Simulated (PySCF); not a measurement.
# C3H12BiNO3: results and run times by method

C3H12BiNO3 has 20 atoms, and is taken here as neutral and with spin multiplicity 1. A run at the TPSSh level (184 basis functions) needed 27 s in PySCF, on 4 threads of an Arm Neoverse V1, building on an earlier run. Every run below took under a minute.

Neighbour distances: Bi–O 2.09 to 2.10 Å, C–O 1.39 Å, N–H 1.02 Å, C–H 1.11 Å. No bond of normal length joins C3H9BiO3 and NH3, which come within 3.38 Å. Single points with forces, computed with PySCF 2.14.0. Settings: Bi def2-SVP with ECP60, O def2-SVP, C def2-SVP, H def2-SVP, N def2-SVP (184 functions); density fitting; started from an earlier run. Each run used 4 threads of an Arm Neoverse V1.
- revPBE: 16 s; energy −616.22224 hartree, HOMO–LUMO gap 4.42 eV, dipole 3.40 D
- TPSSh: 27 s; energy −616.22449 hartree, HOMO–LUMO gap 5.55 eV, dipole 3.29 D

No ratio is drawn from the two times, because of a start from an earlier run.

The TPSSh run was launched with `OMP_NUM_THREADS=4 python run.py`.

Each time is the wall time of a single run on a host shared with other jobs, which makes it rough. The results hold for the settings shown, and need not be converged.
